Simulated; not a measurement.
# BSi2H5OF at 2 levels of theory: results, times and hardware

BSi2H5OF (SMILES B[SiH]O[SiH2]F) has 10 atoms, and is taken here as neutral and with spin multiplicity 2. A run at the r²SCAN-D4/def2-SVP level (103 basis functions) took 3.9 s, on 2 threads of an Arm Neoverse V2. Every run below took under ten seconds.

Neighbour distances include: Si–F 1.61 Å, Si–O 1.60 to 1.65 Å, B–Si 1.87 Å, Si–H 1.45 to 1.47 Å. Single points, computed with an electronic-structure code. Settings: unrestricted. Hardware for each run: 2 threads of an Arm Neoverse V2.

| Method | Basis | Energy (hartree) | Wall time | Notes |
| --- | --- | --- | --- | --- |
| r²SCAN-D4 | def2-SVP (103 functions) | −781.48022 | 3.9 s | no search from other starts |
| HF | STO-3G (38 functions) | −770.35029 | 0.22 s |  |

No ratio is drawn from the two times, since the runs differ in settings.

The r²SCAN-D4/def2-SVP run was launched with `dft run input.yaml --threads 2 --pin off --max-ram 4350MiB --events-out events.jsonl --progress --plain --runs-dir runs`.

Times are wall-clock times, each measured once on a shared host, where other jobs can slow it. The times of the program are those of a development build of December 2026. Unless noted, its times include a search for a lower state from other starts. The results hold for the settings shown, and need not be converged.
